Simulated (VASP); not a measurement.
# Rh4 at 3 levels of theory: results, times and hardware

The system is a slab of composition Rh4. A run at the r²SCAN level (4 atoms, 8×8×1 k mesh) finished in 98 s in VASP, with 1 MPI rank on an Intel Xeon.

Cell: 4 atoms, edges of 2.687, 2.687 and 16.582 Å, angles of 90°, 90° and 120°. Single points with forces and stress, run with VASP 6.6.1. Settings: an 8×8×1 k mesh; no spin polarisation. Each one ran with 1 MPI rank on an Intel Xeon.

| Method | Basis | Gap (eV) | Largest force (eV/Å) | Wall time | Notes |
| --- | --- | --- | --- | --- | --- |
| PBE | PAW (Rh_pv), 400 eV | none | 0.115 | 29 s |  |
| r²SCAN | PAW (Rh_pv), 440 eV | none | 0.174 | 98 s | also fields on a grid |

No cost ratio is given, since the runs differ in settings. The time of r²SCAN includes a first step with PBE, which took 29 s.

Another structure of this composition, at the start: 4 atoms, edges of 2.700, 2.700 and 27.269 Å, angles of 90°, 90° and 120°. Relaxation of the atoms, run with VASP 6.6.1. Settings: plane waves to 520 eV with PAW (Rh_pv); a 16×16×1 k mesh; no spin polarisation. r²SCAN+rVV10 took 49 min with 2 MPI ranks on an Intel Xeon 6975P-C (Granite Rapids). Result: no gap.

A busy host probably lengthened the run of r²SCAN+rVV10.

Each step of the r²SCAN run was launched with `mpirun -np 1 vasp_std > vasp.out`.

Times are wall-clock times, each measured once on a shared host, where other jobs can slow it. The results hold for the settings shown, and need not be converged.
